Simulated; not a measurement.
Ge24H30 at 3 levels of theory: results, times and hardware

Ge24H30 has 54 atoms, and is taken here with a charge of +1 and with spin multiplicity 2. A run at the PBE0-D4/def2-SVP level (918 basis functions) took 78 s, on one NVIDIA H100 GPU and 11 threads of an AMD EPYC 7R13 (Zen 3). Every run below took under five minutes.

Neighbour distances: Ge–Ge 2.45 to 2.47 Å, Ge–H 1.56 Å. Single points, run with an electronic-structure code. Settings: def2-SVP (918 functions); unrestricted; no search from other starts; density fitting. Each run used one NVIDIA H100 GPU and 11 threads of an AMD EPYC 7R13 (Zen 3).

Method   Energy (hartree)  Wall time  Notes
LDA      −49784.32107      31 s       started from an earlier run
PBE-D4   −49852.75310      43 s       started from an earlier run
PBE0-D4  −49854.08388      78 s

No ratio to PBE-D4 is drawn for PBE0-D4, since the runs differ in settings.

The PBE0-D4 run was launched with:
    dft run in.yaml --threads 11 --pin off --events-out ev --progress --plain --max-ram 174080MiB --backend cuda --devices 0, --max-vram 75GiB

Each time is the wall time of a single run on a shared host, where other jobs can slow it. The times of the program are those of a development build of December 2026. The results hold for the settings shown, and need not be converged.
